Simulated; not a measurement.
# The cost of calculations on CH5OSn

CH5OSn (SMILES [CH3][Sn][OH2+]) has 8 atoms, and is taken here with a charge of +1 and with spin multiplicity 3, which need not be its ground state. A run at the PBE0/def2-TZVPD level (178 basis functions) took 20 s, on 1 thread of an Arm Neoverse N1. Every run below took under a minute.

Neighbour distances: Sn–O 2.29 Å, Sn–C 2.16 Å, O–H 0.97 Å, C–H 1.10 Å. Single point, run with an electronic-structure code. Settings: def2-TZVPD (178 functions); unrestricted; core potential. PBE0 took 20 s on 1 thread of an Arm Neoverse N1. Result: energy −330.24475 hartree.

Another geometry was used too. Neighbour distances: Sn–O 2.44 Å, Sn–C 2.23 Å, O–H 0.97 Å, C–H 1.10 Å. Single point, computed with an electronic-structure code. Settings: def2-SVP (79 functions); unrestricted; no search from other starts; core potential. r²SCAN-D4 took 6.6 s on 1 thread of an Arm Neoverse N1. Result: energy −330.23987 hartree.

The PBE0/def2-TZVPD run was launched with `dft run input.yaml --threads 1 --pin off --max-ram 2610MiB --events-out events.jsonl --progress --plain --runs-dir runs`.

Each time is the wall time of a single run on a shared host, where other jobs can slow it. The program was a development build of December 2026, and later builds may differ in speed. Unless noted, its times include a search for a lower state from other starts. Results belong to these settings; their convergence is not shown here.
